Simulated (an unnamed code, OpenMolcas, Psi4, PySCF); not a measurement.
# InPH6: results and run times by method

InPH6 (SMILES [PH3+][InH3-]) has 8 atoms, and is taken here as neutral and with spin multiplicity 1. A run at the CCSD(T)/def2-SVP level (74 basis functions) finished in 7.8 s in the unnamed code, on 1 thread of an Intel Xeon Platinum 8488C (Sapphire Rapids).

Neighbour distances: In–P 2.78 Å, In–H 1.73 Å, P–H 1.41 Å. Single points, computed with the unnamed code. Settings: def2-SVP (74 functions); core potential. Each one ran with 1 thread of an Intel Xeon Platinum 8488C (Sapphire Rapids).

| Method | Energy (hartree) | Correlation energy (hartree) | HOMO–LUMO gap (eV) | Wall time | Notes |
| --- | --- | --- | --- | --- | --- |
| BLYP | −534.85428 | – | 5.29 | 5.4 s |  |
| SVWN5 | −533.28513 | – | 5.19 | 2.9 s |  |
| r²SCAN | −534.96676 | – | 6.07 | 7.2 s |  |
| HF | −533.27904 | – | 12.69 | 1.7 s |  |
| HSE06 | −534.77978 | – | 6.49 | 5.7 s |  |
| PBE0 | −534.78950 | – | 7.25 | 6.0 s |  |
| ωB97M-V | −534.82346 | – | 10.92 | 37 s |  |
| PBE-QIDH | −534.41266 | – | – | 11 s | 9 frozen orbitals |
| MP2 | −533.52019 | −0.24115 | – | 2.0 s | 9 frozen orbitals |
| RPA@PBE | −533.73545 | −0.49015 | – | 8.1 s | 9 frozen orbitals |
| CCSD(T) | −533.57720 | −0.29816 | – | 7.8 s | 9 frozen orbitals |

On like hardware and at like settings, ωB97M-V took about 6.8 times as long as BLYP, PBE-QIDH about 1.9 times and RPA@PBE about 1.5 times. No ratio to BLYP is drawn for MP2 or CCSD(T), since the runs differ in settings. MP2 gives 81 % of the correlation energy of CCSD(T).

The geometry is the same as above. Single points, run with PySCF 2.14.0.

| Method | Basis | Energy (hartree) | HOMO–LUMO gap (eV) | Dipole (D) | Hardware | Notes |
| --- | --- | --- | --- | --- | --- | --- |
| BLYP | def2-TZVP (123 functions) | −534.99196 | 5.21 | 3.59 | 1 thread, Intel Xeon at 2.7 GHz | core potential; also forces |
| HF | def2-TZVP (123 functions) | −533.40690 | 12.19 | 3.87 | 1 thread, Intel Xeon at 2.7 GHz | core potential; also forces |
| CAM-B3LYP | def2-TZVP (123 functions) | −535.04025 | 9.24 | 3.74 | 1 thread, Intel Xeon at 2.7 GHz | core potential; also forces |
| G₀W₀@B3LYP | STO-3G (42 functions) | – | 15.31 | – | 1 thread, Arm Neoverse V1 |  |

The GW gap is that between quasiparticle levels.

The geometry is the same as above. Single points, computed with Psi4 1.11. Settings: core potential.

| Method | Basis | Energy (hartree) | Correlation energy (hartree) | HOMO–LUMO gap (eV) | Dipole (D) | Hardware | Notes |
| --- | --- | --- | --- | --- | --- | --- | --- |
| HF | def2-SVP (74 functions) | −533.27904 | – | 12.69 | 4.02 | 1 thread, AMD EPYC 7R43 (Zen 3) | density fitting |
| B3LYP-D3(BJ) | def2-TZVP (123 functions) | −535.16465 | – | 6.70 | 3.66 | 1 thread, AMD EPYC 9R45 (Zen 5) | density fitting |
| DSD-PBEP86 | def2-SVP (74 functions) | −534.14059 | – | – | – | 1 thread, Intel Xeon Platinum 8488C (Sapphire Rapids) | 9 frozen orbitals; density fitting for correlation |
| MP3 | def2-SVP (74 functions) | −533.55971 | −0.28067 | – | – | 1 thread, Intel Xeon Platinum 8488C (Sapphire Rapids) | 9 frozen orbitals |

No ratio to HF/def2-SVP is drawn for B3LYP-D3(BJ)/def2-TZVP, DSD-PBEP86/def2-SVP or MP3/def2-SVP, since the runs differ in hardware and settings.

The geometry is the same as above. Single points, run with OpenMolcas 26.06. Settings: def2-SVP (74 functions); core potential. Hardware for each run: 1 thread of an Intel Xeon Platinum 8488C (Sapphire Rapids).

| Method | Energy (hartree) | Correlation energy (hartree) | HOMO–LUMO gap (eV) | Dipole (D) | Notes |
| --- | --- | --- | --- | --- | --- |
| PBE | −534.74789 | – | 5.34 | 3.99 | also forces |
| r²SCAN | −534.96667 | – | 6.07 | 4.07 | also forces |
| HF | −533.27904 | – | 12.69 | 4.02 | also forces |
| B3LYP | −535.02155 | – | 6.81 | 3.96 | also forces |
| B2PLYP | −534.49950 | – | – | – | 9 frozen orbitals |
| MP2 | −533.52019 | −0.24115 | – | – | 9 frozen orbitals |
| CCSD(T) | −533.57720 | −0.29816 | – | – | 9 frozen orbitals |

MP2 gives 81 % of the correlation energy of CCSD(T).

The CCSD(T)/def2-SVP (unnamed code) run was launched with `dft run in.yaml --threads 1 --pin off --max-ram 3480MiB --events-out events.jsonl --progress --plain --runs-dir runs`.

Times are wall-clock times, each measured once on a shared host, where other jobs can slow it. The unnamed code was a development build of December 2026, and later builds may differ in speed. Unless noted, its times include a search for a lower state from other starts. Results belong to these settings; their convergence is not shown here.
